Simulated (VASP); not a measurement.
# What PBE and r²SCAN cost for KTiNi4

The system is a crystal of composition KTiNi4. A run at the r²SCAN level (6 atoms, 12×12×4 k mesh) took 44 min in VASP, with 1 MPI rank on an Intel Xeon.

Cell: 6 atoms, space group P6/mmm, edges of 3.965, 3.965 and 8.018 Å, angles of 90°, 90° and 120°, 18.19 Å³ per atom. Single points with forces, stress and populations, run with VASP 6.6.1. Settings: a 12×12×4 k mesh; spin-polarised.
- PBE (plane waves to 600 eV with PAW (K_sv, Ni, Ti_sv)): 13 min with 1 MPI rank on an AMD EPYC (Zen 5); no gap, pressure −0.1 GPa, largest force 0.012 eV/Å
- r²SCAN (plane waves to 660 eV with PAW (K_sv, Ni, Ti_sv); also fields on a grid): 44 min with 1 MPI rank on an Intel Xeon; no gap, pressure −3.2 GPa, largest force 0.147 eV/Å

No cost ratio is given, since the runs differ in hardware and settings. The time of r²SCAN includes a first step with PBE, which took 12 min.

Each step of the r²SCAN run was launched with `mpirun -np 1 vasp_std > vasp.out`.

Times are wall-clock times, each measured once on a shared host, where other jobs can slow it. Results belong to these settings; their convergence is not shown here.
